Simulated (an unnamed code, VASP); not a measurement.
# The cost of calculations on CH22O12

The system is a disordered cell of composition CH22O12. A run at the r²SCAN-D3(BJ) level (35 atoms, 1×1×1 k mesh) finished in 9.8 min in VASP, with 1 MPI rank on an Intel Xeon Platinum 8481C (Sapphire Rapids).

Starting cell: 35 atoms, edges of 6.887 Å, angles of 90°, 9.33 Å³ per atom. Relaxation of the atoms, computed with the unnamed code. Settings: plane waves to 420 eV with PAW; a 1×1×1 k mesh; no spin polarisation; PBE-D3(BJ). Result: gap 4.66 eV.

Another structure of this composition: 35 atoms, edges of 7.133 Å, angles of 90°, 10.37 Å³ per atom. Single point with forces and stress, run with VASP 6.6.1. Settings: plane waves to 580 eV with PAW (C, H, O); a 1×1×1 k mesh; no spin polarisation. r²SCAN-D3(BJ) took 9.8 min with 1 MPI rank on an Intel Xeon Platinum 8481C (Sapphire Rapids). Result: gap 5.46 eV, pressure 0.0 GPa, largest force 3.180 eV/Å.

The forces show that the atoms are well away from equilibrium. The time of r²SCAN-D3(BJ) includes a first step with PBE, which took 2.4 min. A busy host probably lengthened the run of r²SCAN-D3(BJ).

Each step of the r²SCAN-D3(BJ) run was launched with `mpirun -np 1 vasp_gam > vasp.out`.

Times are wall-clock times, each measured once on a shared host, where other jobs can slow it. The unnamed code was a development build of December 2026. Gaps lie between the cell's highest filled and lowest empty level on the k mesh. The 1×1×1 mesh is coarse, and a denser one would cost more. The results hold for the settings shown, and need not be converged.
